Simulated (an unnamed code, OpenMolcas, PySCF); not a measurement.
Timings for AlHCl2: PBE, full CI and more

AlHCl2 (SMILES [Cl][AlH][Cl]) has 4 atoms, and is taken here as neutral and with spin multiplicity 3, which need not be its ground state. A run at the full CI/STO-3G level (28 basis functions) finished in 4.5 s in the unnamed code, on 1 thread of an Arm Neoverse V1.

Neighbour distances: Al–Cl 2.02 Å, Al–H 1.52 Å. Single points, computed with the unnamed code. Settings: STO-3G (28 functions); unrestricted. Each run used 1 thread of an Arm Neoverse V1.

Method    Energy (hartree)  Correlation energy (hartree)  Wall time  Notes
PBE       −1149.79586       –                             6.3 s
revPBE    −1150.12634       –                             6.6 s
r²SCAN    −1150.31182       –                             14 s
HF        −1148.60102       –                             0.74 s
HSE06     −1149.94480       –                             5.7 s
r²SCAN0   −1150.33230       –                             11 s
ωB97M-V   −1150.44377       –                             87 s
B2PLYP    −1149.86895       –                             6.3 s      15 frozen orbitals
MP2       −1148.62682       −0.02581                      0.84 s     15 frozen orbitals
RPA@PBE   −1148.72103       −0.14767                      9.9 s      15 frozen orbitals
CCSD(T)   −1148.64569       −0.04467                      1.1 s      15 frozen orbitals
CCSDT     −1148.64621       −0.04519                      1.9 s      15 frozen orbitals
CCSDT(Q)  −1148.64621       −0.04519                      2.3 s      15 frozen orbitals
CCSDTQ    −1148.64617       −0.04515                      98 s       15 frozen orbitals
full CI   −1148.64615       –                             4.5 s      15 frozen orbitals

No ratio to PBE is drawn for the higher levels, because of different settings or searches for a lower state. CCSDTQ lies 0.48 millihartree below CCSD(T). The T1 diagnostic reaches 0.048, so coupled cluster is less dependable here than usual.

The geometry is the same as above. Single points, run with PySCF 2.14.0. Settings: STO-3G (28 functions); unrestricted. Hardware for each run: 1 thread of an Arm Neoverse V1.

Method   Energy (hartree)  Correlation energy (hartree)  Dipole (D)  Notes
PBE      −1149.79586       –                             1.42
r²SCAN   −1150.31178       –                             1.60
B3LYP    −1150.31896       –                             1.86
B2PLYP   −1149.84953       –                             –           15 frozen orbitals
MP2      −1148.60399       −0.02808                      –           15 frozen orbitals
CCSD(T)  −1148.62588       −0.04997                      –           15 frozen orbitals

MP2 gives 56 % of the correlation energy of CCSD(T). The T1 diagnostic reaches 0.048, so coupled cluster is less dependable here than usual.

The geometry is the same as above. Single points, computed with OpenMolcas 26.06. Settings: STO-3G (28 functions); unrestricted. Each run used 1 thread of an Arm Neoverse V1.

Method  Energy (hartree)  Dipole (D)
PBE     −1149.79587       1.42
r²SCAN  −1150.31182       1.60
HF      −1148.60102       4.97
PBE0    −1149.96477       1.82

The full CI run was launched with:
    dft run input.yaml --threads 1 --pin off --max-ram 2610MiB --events-out events.jsonl --progress --plain --runs-dir runs

Times are wall-clock times, each measured once on a host shared with other jobs, which makes it rough. The times of the unnamed code are those of a development build of December 2026. Unless noted, its times include a search for a lower state from other starts. The results hold for the settings shown, and need not be converged.
